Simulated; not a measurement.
# C4H6BNO at 3 levels of theory: results, times and hardware

C4H6BNO (SMILES Bc1coc(C)n1) has 13 atoms, and is taken here as neutral and with spin multiplicity 1. A run at the CCSD(T)/def2-SVP level (128 basis functions) took 35 s, on 2 threads of an Arm Neoverse V2.

Neighbour distances include: C–O 1.35 to 1.38 Å, C–N 1.29 to 1.41 Å, C–C 1.38 to 1.48 Å, B–C 1.53 Å. Single points, run with an electronic-structure code. Each run used 2 threads of an Arm Neoverse V2.
- MP2 (def2-TZVPP, 301 functions; 7 frozen orbitals): 13 s; energy −310.22105 hartree, correlation energy −1.16535 hartree
- CCSD(T) (def2-SVP, 128 functions; 7 frozen orbitals): 35 s; energy −309.73675 hartree, correlation energy −1.03296 hartree

No ratio is drawn from the two times, since the runs differ in settings.

Another geometry was used too. Neighbour distances include: C–O 1.34 to 1.36 Å, C–N 1.29 to 1.39 Å, C–C 1.38 to 1.48 Å, B–C 1.53 Å. Single point, run with an electronic-structure code. Settings: def2-SVP (128 functions); no search from other starts. r²SCAN-D4 took 3.0 s on 2 threads of an Arm Neoverse V2. Result: energy −310.42618 hartree, HOMO–LUMO gap 4.07 eV.

The CCSD(T)/def2-SVP run was launched with `dft run input.yaml --threads 2 --pin off --max-ram 5220MiB --events-out events.jsonl --progress --plain --runs-dir runs`.

Each time is the wall time of a single run on a host shared with other jobs, which makes it rough. The times of the program are those of a development build of December 2026. Unless noted, its times include a search for a lower state from other starts. The results hold for the settings shown, and need not be converged.
